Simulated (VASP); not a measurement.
# Re at 2 levels of theory: results, times and hardware

The system is a crystal of composition Re. A relaxation of cell and atoms at the r²SCAN level (4 atoms, 6×6×4 k mesh) needed 68 min in VASP, with 1 MPI rank on an Intel Xeon.

Starting cell: 4 atoms, space group Cmce, edges of 4.123, 4.123 and 4.196 Å, angles of 90°, 90° and 118.9°, 15.60 Å³ per atom. Relaxations of cell and atoms, computed with VASP 6.6.1. Settings: a 6×6×4 k mesh; no spin polarisation. Each one ran with 1 MPI rank on an Intel Xeon.
- PBEsol (plane waves to 600 eV with PAW (Re)): 14 min; relaxed volume 16.46 Å³/atom, no gap
- r²SCAN (plane waves to 660 eV with PAW (Re)): 68 min; relaxed volume 16.77 Å³/atom, no gap

No ratio is drawn from the two times, since the runs differ in settings. The time of r²SCAN includes a first relaxation with PBE, which took 17 min.

Each step of the r²SCAN run was launched with `mpirun -np 1 vasp_std > vasp.out`.

Times are wall-clock times, each measured once on a host shared with other jobs, which makes it rough. Results belong to these settings; their convergence is not shown here.
